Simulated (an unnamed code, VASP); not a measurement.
What PBE and r²SCAN cost for B3As

The system is a crystal of composition B3As. A run at the r²SCAN level (8 atoms, 10×10×10 k mesh) took 8.2 min in VASP, with 1 MPI rank on an AMD EPYC (Zen 3). Every run below took under ten minutes.

Cell: 8 atoms, space group Pm-3n, edges of 4.279 Å, angles of 90°, 9.79 Å³ per atom. Single points, computed with VASP 6.6.1. Settings: no spin polarisation.

Method  Basis                k mesh    Gap (eV)  Pressure (GPa)  Wall time  Hardware                                         Notes
PBE     PAW (As, B), 520 eV  4×4×4     none      0.4             7.5 s      1 MPI rank, Intel Xeon 6975P-C (Granite Rapids)
r²SCAN  PAW (As, B), 550 eV  10×10×10  none      0.2             8.2 min    1 MPI rank, AMD EPYC (Zen 3)                     also fields on a grid

No cost ratio is given, since the runs differ in hardware and settings. The time of r²SCAN includes a first step with PBE, which took 2.0 min.

Starting cell: 8 atoms, space group Pm-3n, edges of 4.266 Å, angles of 90°, 9.70 Å³ per atom. Relaxation of cell and atoms, computed with the unnamed code. Further output: fields on a grid. Settings: plane waves to 500 eV with PAW; a 10×10×10 k mesh; no spin polarisation; r²SCAN. Result: relaxed volume 9.79 Å³/atom, no gap.

Each step of the r²SCAN (VASP) run was launched with:
    mpirun -np 1 vasp_std > vasp.out

Each time is the wall time of a single run on a shared host, where other jobs can slow it. The results hold for the settings shown, and need not be converged.
